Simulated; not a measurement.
# Timings for Ba2RuO4: PBE and r²SCAN

The system is a crystal of composition Ba2RuO4. A run at the r²SCAN level (7 atoms, 8×8×8 k mesh) took 76 s, on 1 thread of an Intel Xeon 6975P-C (Granite Rapids).

Cell: 7 atoms, space group I4/mmm, edges of 5.644 Å, angles of 114.8°, 114.8° and 99.3°, 19.32 Å³ per atom. Single points with forces, stress and populations, computed with an electronic-structure code. Settings: an 8×8×8 k mesh; spin-polarised. Hardware for each run: 1 thread of an Intel Xeon 6975P-C (Granite Rapids).

| Method | Basis | Gap (eV) | Pressure (GPa) | Largest force (eV/Å) | Net moment (μB) | Wall time | Notes |
| --- | --- | --- | --- | --- | --- | --- | --- |
| PBE | PAW, 420 eV | none | 0.0 | 0.000 | 2.00 | 2.0 min | also bands on a path, DOS, Bader charges and fields on a grid |
| r²SCAN | PAW, 500 eV | 0.14 | −1.9 | 0.300 | 2.00 | 76 s |  |

No ratio is drawn from the two times, since the runs differ in settings.

The r²SCAN run was launched with `dft run input.yaml --threads 1 --pin off --max-ram 2560MiB --backend cpu --events-out ev --progress --plain --runs-dir out`.

Times are wall-clock times, each measured once on a shared host, where other jobs can slow it. The program was a development build of December 2026, and later builds may differ in speed. With spin, its times can include a search for a lower state. Gaps are read on the k mesh, which can miss the band edges. Some runs may not have reached the lowest state. The results hold for the settings shown, and need not be converged.
